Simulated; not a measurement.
# GeSi2NH9O: results and run times by method

GeSi2NH9O (SMILES O[SiH2][N]([SiH3])[GeH3]) has 14 atoms, and is taken here as neutral and with spin multiplicity 1. A run at the CCSD(T)/def2-SVP level (141 basis functions) needed 81 s, on 2 threads of an AMD EPYC (Zen 3). Every run below took under five minutes.

Neighbour distances include: Ge–N 1.88 Å, Si–O 1.68 Å, Si–N 1.75 to 1.76 Å, Ge–H 1.55 Å. Single points, computed with an electronic-structure code. Each run used 2 threads of an AMD EPYC (Zen 3).
- MP2 (def2-TZVPP, 320 functions; 21 frozen orbitals): 34 s; energy −2788.94136 hartree, correlation energy −0.96986 hartree
- CCSD(T) (def2-SVP, 141 functions; 21 frozen orbitals): 81 s; energy −2788.20023 hartree, correlation energy −0.87113 hartree

No ratio is drawn from the two times, since the runs differ in settings.

Another geometry was used too. Neighbour distances include: Ge–N 1.83 Å, Si–O 1.62 Å, Si–N 1.74 Å, Ge–H 1.50 Å. Single point, run with an electronic-structure code. Settings: def2-SVP (141 functions); no search from other starts. r²SCAN-D4 took 7.2 s on 2 threads of an AMD EPYC (Zen 3). Result: energy −2790.77783 hartree, HOMO–LUMO gap 6.21 eV.

The CCSD(T)/def2-SVP run was launched with `dft run input.yaml --threads 2 --pin off --max-ram 5220MiB --events-out events.jsonl --progress --plain --runs-dir runs`.

Times are wall-clock times, each measured once on a shared host, where other jobs can slow it. The times of the program are those of a development build of December 2026. Unless noted, its times include a search for a lower state from other starts. Results belong to these settings; their convergence is not shown here.
